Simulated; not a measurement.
# The cost of calculations on B2H4O2Cl2

B2H4O2Cl2 (SMILES OBCl.OBCl) has 10 atoms, and is taken here as neutral and with spin multiplicity 1. A run at the B2PLYP/6-31G* level (106 basis functions) finished in 7.8 s, on 1 thread of an Intel Xeon at 2.7 GHz.

Neighbour distances: B–Cl 1.73 to 1.74 Å, B–O 1.32 Å, O–H 0.96 Å, B–H 1.17 Å. No bond of normal length joins BH2OCl and BH2OCl, which come within 3.01 Å. Single points, run with an electronic-structure code. Each one ran with 1 thread of an Intel Xeon at 2.7 GHz.

| Method | Basis | Energy (hartree) | Wall time | Notes |
| --- | --- | --- | --- | --- |
| revPBE-D3(BJ) | cc-pVTZ (244 functions) | −1123.02451 | 6.6 s |  |
| HF | 6-31G* (106 functions) | −1120.56093 | 3.3 s |  |
| B3LYP | cc-pVTZ (244 functions) | −1123.29112 | 9.3 s |  |
| ωB97X | cc-pVTZ (244 functions) | −1123.19562 | 27 s |  |
| B2PLYP | 6-31G* (106 functions) | −1122.58388 | 7.8 s | 14 frozen orbitals |

With matching settings and hardware, B3LYP/cc-pVTZ took about 1.4 times as long as revPBE-D3(BJ)/cc-pVTZ. No ratio to revPBE-D3(BJ)/cc-pVTZ is drawn for B2PLYP/6-31G*, since the runs differ in settings.

The B2PLYP/6-31G* run was launched with `dft run molecule.yaml --threads 1 --pin off --max-ram 2610MiB --events-out events.jsonl --progress --plain --runs-dir runs`.

Each time is the wall time of a single run on a host shared with other jobs, which makes it rough. The times of the program are those of a development build of December 2026. Unless noted, its times include a search for a lower state from other starts. The results hold for the settings shown, and need not be converged.
